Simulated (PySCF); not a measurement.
# Hg2OF2: results and run times by method

Hg2OF2 has 5 atoms, and is taken here as neutral and with spin multiplicity 1. A run at the CAM-B3LYP level (106 basis functions) finished in 9.4 s in PySCF, on 2 threads of an Arm Neoverse N1, building on an earlier run. Every run below took under ten seconds.

Neighbour distances: Hg–F 1.95 Å, Hg–O 1.98 Å. Single points with forces, computed with PySCF 2.14.0. Settings: Hg def2-SVP with ECP60, O def2-SVP, F def2-SVP (106 functions); density fitting; started from an earlier run. Hardware for each run: 2 threads of an Arm Neoverse N1.
- BLYP: 7.0 s; energy −581.56386 hartree, HOMO–LUMO gap 3.16 eV, dipole 0.85 D
- M06-L: 9.6 s; energy −581.77897 hartree, HOMO–LUMO gap 3.72 eV, dipole 1.03 D
- CAM-B3LYP: 9.4 s; energy −581.45890 hartree, HOMO–LUMO gap 8.26 eV, dipole 0.90 D
- TPSSh: 8.9 s; energy −581.51431 hartree, HOMO–LUMO gap 4.47 eV, dipole 0.91 D

No ratio to BLYP is drawn for M06-L, CAM-B3LYP or TPSSh, because of a start from an earlier run.

The CAM-B3LYP run was launched with `OMP_NUM_THREADS=2 python run.py`.

Each time is the wall time of a single run on a host shared with other jobs, which makes it rough. The results hold for the settings shown, and need not be converged.
